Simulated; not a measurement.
# What BLYP and CCSD(T) cost for CH4SiTe

CH4SiTe (SMILES C1[SiH2][Te]1) has 7 atoms, and is taken here as neutral and with spin multiplicity 1. A run at the CCSD(T)/def2-TZVPP level (179 basis functions) took 52 s, on 2 threads of an Arm Neoverse V2.

Neighbour distances include: Si–Te 2.43 Å, C–Te 2.23 Å, Si–C 1.84 Å, Si–H 1.48 Å. The geometry need not be a minimum. Single points, run with an electronic-structure code. Settings: core potential.

| Method | Basis | Energy (hartree) | Correlation energy (hartree) | HOMO–LUMO gap (eV) | Wall time | Hardware | Notes |
| --- | --- | --- | --- | --- | --- | --- | --- |
| BLYP-D4 | def2-TZVPP (179 functions) | −597.97981 | – | 3.18 | 1.9 s | 2 threads, Arm Neoverse V2 |  |
| revPBE-D4 | def2-TZVPP (179 functions) | −598.03914 | – | 3.27 | 1.9 s | 2 threads, Arm Neoverse V2 |  |
| B97M-V | def2-TZVPP (179 functions) | −597.96352 | – | 3.63 | 9.0 s | 2 threads, Arm Neoverse V2 |  |
| r²SCAN-D4 | def2-TZVPP (179 functions) | −598.10267 | – | – | 3.5 s | 2 threads, AMD EPYC 7R43 (Zen 3) |  |
| BHLYP-D4 | def2-TZVPP (179 functions) | −597.96909 | – | 6.77 | 3.5 s | 2 threads, Arm Neoverse V2 |  |
| HSE06-D4 | def2-TZVPP (179 functions) | −597.88113 | – | 4.30 | 2.5 s | 2 threads, Arm Neoverse V2 |  |
| PBE0-D4 | def2-TZVPP (179 functions) | −597.89223 | – | 5.06 | 2.3 s | 2 threads, Arm Neoverse V2 |  |
| B2PLYP | def2-TZVPP (179 functions) | −597.71047 | – | – | 4.4 s | 2 threads, Arm Neoverse V2 | 10 frozen orbitals |
| MP2 | def2-QZVPP (329 functions) | −597.09813 | −0.94005 | – | 12 s | 2 threads, Arm Neoverse V2 | 10 frozen orbitals |
| RPA@PBE | def2-TZVPP (179 functions) | −597.21661 | −1.10934 | – | 4.5 s | 2 threads, Arm Neoverse V2 | 10 frozen orbitals |
| CCSD(T) | def2-TZVPP (179 functions) | −596.93053 | −0.78487 | – | 52 s | 2 threads, Arm Neoverse V2 | 10 frozen orbitals |

With matching settings and hardware, B2PLYP/def2-TZVPP took about 2.4 times as long as BLYP-D4/def2-TZVPP, RPA@PBE/def2-TZVPP about 2.4 times and CCSD(T)/def2-TZVPP about 28 times. No ratio to BLYP-D4/def2-TZVPP is drawn for r²SCAN-D4/def2-TZVPP or MP2/def2-QZVPP, since the runs differ in hardware or settings.

The CCSD(T)/def2-TZVPP run was launched with `dft run in.yaml --threads 2 --pin off --events-out ev --progress --plain --max-ram 4352MiB`.

Times are wall-clock times, each measured once on a host shared with other jobs, which makes it rough. The times of the program are those of a development build of December 2026. Unless noted, its times include a search for a lower state from other starts. The results hold for the settings shown, and need not be converged.
